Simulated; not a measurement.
# LiMg32O32: results and run times by method

The system is a supercell of composition LiMg32O32 with a charge of −1 per cell. A run at the HSE06 level (65 atoms, 1×1×1 shifted k mesh) finished in 8.7 s, on one NVIDIA GB200 GPU and 8 threads of an Arm Neoverse V2.

Cell: 65 atoms, edges of 8.429 Å, angles of 90°, 9.21 Å³ per atom. Single point with forces, populations and analysis of states, computed with an electronic-structure code. Settings: plane waves to 420 eV with PAW; a 1×1×1 shifted k mesh; no spin polarisation; symmetry off. HSE06 took 8.7 s on one NVIDIA GB200 GPU and 8 threads of an Arm Neoverse V2. Result: gap 1.86 eV, largest force 0.041 eV/Å.

At one k point in this cell, the results of HSE06 may be off.

Starting cell: 65 atoms, edges of 8.429 Å, angles of 90°, 9.21 Å³ per atom. Its atoms' positions may differ from those above. Relaxation of the atoms, computed with an electronic-structure code. Further output: populations. Settings: plane waves to 420 eV with PAW; a 1×1×1 shifted k mesh; no spin polarisation; symmetry off. PBEsol took 3.4 s on one NVIDIA GB200 GPU and 8 threads of an Arm Neoverse V2. Result: gap 1.53 eV.

The HSE06 run was launched with `dft run in.yaml --threads 8 --pin off --max-ram 118750MiB --runs-dir r --events-out ev --progress --plain --backend cuda --devices 0, --max-vram 170GiB`.

Each time is the wall time of a single run on a shared host, where other jobs can slow it. Other jobs may have used the GPU too. The times of the program are those of a development build of December 2026. Gaps lie between the cell's highest filled and lowest empty level on the k mesh. The 1×1×1 mesh is coarse, and a denser one would cost more. Results belong to these settings; their convergence is not shown here.
